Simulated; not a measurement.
CuGaP2H5: results and run times by method

CuGaP2H5 (SMILES [PH2][Ga+][Cu-][PH3+]) has 9 atoms, and is taken here with a charge of +1 and with spin multiplicity 3, which need not be its ground state. A run at the PBE0/def2-TZVPD level (233 basis functions) finished in 76 s, on 2 threads of an Arm Neoverse V1.

Neighbour distances: Cu–Ga 2.22 Å, Ga–P 2.34 Å, Cu–P 2.22 Å, P–H 1.41 to 1.43 Å. Single point, run with an electronic-structure code. Settings: def2-TZVPD (233 functions); unrestricted. PBE0 took 76 s on 2 threads of an Arm Neoverse V1. Result: energy −4250.06552 hartree.

Another geometry was used too. Neighbour distances: Cu–Ga 2.46 Å, Ga–P 2.36 Å, Cu–P 2.35 Å, P–H 1.38 to 1.42 Å. Single point, run with an electronic-structure code. Settings: def2-SVP (124 functions); unrestricted; no search from other starts. r²SCAN-D4 took 11 s on 2 threads of an Arm Neoverse V1. Result: energy −4250.02494 hartree.

The PBE0/def2-TZVPD run was launched with:
    dft run input.yaml --threads 2 --pin off --max-ram 4350MiB --events-out events.jsonl --progress --plain --runs-dir runs

Times are wall-clock times, each measured once on a shared host, where other jobs can slow it. The times of the program are those of a development build of December 2026. Unless noted, its times include a search for a lower state from other starts. Results belong to these settings; their convergence is not shown here.
